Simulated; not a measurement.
# How long does CCSD(T) take for C5H7NOS?

C5H7NOS (SMILES OCCc1cnsc1) has 15 atoms, and is taken here as neutral and with spin multiplicity 1. A run at the CCSD(T)/def2-SVP level (151 basis functions) took 46 s, on 4 threads of an Arm Neoverse V1. Every run below took under a minute.

Neighbour distances include: N–S 1.67 Å, C–S 1.72 Å, C–O 1.41 Å, C–N 1.31 Å. Single points, computed with an electronic-structure code. Each run used 4 threads of an Arm Neoverse V1.
- MP2 (def2-TZVPP, 357 functions; 12 frozen orbitals): 13 s; energy −721.79780 hartree, correlation energy −1.43475 hartree
- CCSD(T) (def2-SVP, 151 functions; 12 frozen orbitals): 46 s; energy −721.10236 hartree, correlation energy −1.25487 hartree

No cost ratio is given, since the runs differ in settings.

Another geometry was used too. Neighbour distances include: N–S 1.63 Å, C–S 1.71 Å, C–O 1.40 Å, C–N 1.30 Å. Single point, computed with an electronic-structure code. Settings: def2-SVP (151 functions); no search from other starts. r²SCAN-D4 took 2.1 s on 4 threads of an Arm Neoverse V1. Result: energy −722.31568 hartree.

The CCSD(T)/def2-SVP run was launched with `dft run input.yaml --threads 4 --pin off --max-ram 7830MiB --events-out events.jsonl --progress --plain --runs-dir runs`.

Each time is the wall time of a single run on a shared host, where other jobs can slow it. The program was a development build of December 2026, and later builds may differ in speed. Unless noted, its times include a search for a lower state from other starts. Results belong to these settings; their convergence is not shown here.
